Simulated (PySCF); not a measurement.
# How long does PBE0 take for C6H11OS?

C6H11OS (SMILES C=C[C+](C)CS(C)=O) has 19 atoms, and is taken here with a charge of +1 and with spin multiplicity 1. An NMR calculation at the PBE0/6-31++G** level (214 basis functions) took 31 s in PySCF, on 1 thread of an Intel Xeon Platinum 8581C (Emerald Rapids). Every run below took under a minute.

Neighbour distances: S–O 1.46 Å, C–S 1.82 to 2.01 Å, C–C 1.34 to 1.45 Å, C–H 1.08 to 1.13 Å. NMR calculations, computed with PySCF 2.14.0 (with in-house routines). Settings: density fitting. Each one ran with 1 thread of an Intel Xeon Platinum 8581C (Emerald Rapids).
- BP86 (pcSseg-1, 198 functions): 39 s; mean C shielding 63.0 ppm, mean H shielding 27.03 ppm, HOMO–LUMO gap 2.01 eV
- PBE0 (6-31++G**, 214 functions): 31 s; mean C shielding 85.3 ppm, mean H shielding 27.12 ppm, HOMO–LUMO gap 3.86 eV

No cost ratio is given, since the runs differ in settings.

Times are wall-clock times, each measured once on a host shared with other jobs, which makes it rough. The results hold for the settings shown, and need not be converged.
